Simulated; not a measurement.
# How long does r²SCAN take for LiAlGeNH7?

LiAlGeNH7 has 11 atoms, and is taken here as neutral and with spin multiplicity 1. A run at the r²SCAN-D4/def2-SVP level (108 basis functions) needed 2.5 s, on 2 threads of an Arm Neoverse V1.

Neighbour distances include: Al–Ge 2.38 Å, Li–Ge 2.72 Å, Al–N 1.79 Å, Li–Al 2.88 Å. Single points, computed with an electronic-structure code. Each one ran with 2 threads of an Arm Neoverse V1.

| Method | Basis | Energy (hartree) | Wall time | Notes |
| --- | --- | --- | --- | --- |
| r²SCAN-D4 | def2-SVP (108 functions) | −2385.42735 | 2.5 s | no search from other starts |
| HF | STO-3G (44 functions) | −2355.97755 | 0.22 s |  |

No cost ratio is given, since the runs differ in settings.

The r²SCAN-D4/def2-SVP run was launched with `dft run input.yaml --threads 2 --pin off --max-ram 4350MiB --events-out events.jsonl --progress --plain --runs-dir runs`.

Each time is the wall time of a single run on a host shared with other jobs, which makes it rough. The program was a development build of December 2026, and later builds may differ in speed. Unless noted, its times include a search for a lower state from other starts. The results hold for the settings shown, and need not be converged.
